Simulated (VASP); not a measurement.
# Timings for Li3Mg: PBEsol and r²SCAN

The system is a crystal of composition Li3Mg. A relaxation of cell and atoms at the r²SCAN level (4 atoms, 5×5×5 k mesh) needed 3.3 min in VASP, with 1 MPI rank on an Intel Xeon.

Starting cell: 4 atoms, space group Pm-3m, edges of 4.320 Å, angles of 90°, 20.16 Å³ per atom. Relaxations of cell and atoms, run with VASP 6.6.1. Settings: a 5×5×5 k mesh; no spin polarisation.
- PBEsol (plane waves to 750 eV with PAW (Li_sv, Mg)): 41 s with 1 MPI rank on an Intel Xeon Platinum 8481C (Sapphire Rapids); relaxed volume 19.95 Å³/atom, no gap
- r²SCAN (plane waves to 830 eV with PAW (Li_sv, Mg)): 3.3 min with 1 MPI rank on an Intel Xeon; relaxed volume 20.35 Å³/atom, no gap

No ratio is drawn from the two times, since the runs differ in hardware and settings. The time of r²SCAN includes a first relaxation with PBE, which took 25 s.

Each step of the r²SCAN run was launched with `mpirun -np 1 vasp_std > vasp.out`.

Each time is the wall time of a single run on a host shared with other jobs, which makes it rough. The results hold for the settings shown, and need not be converged.
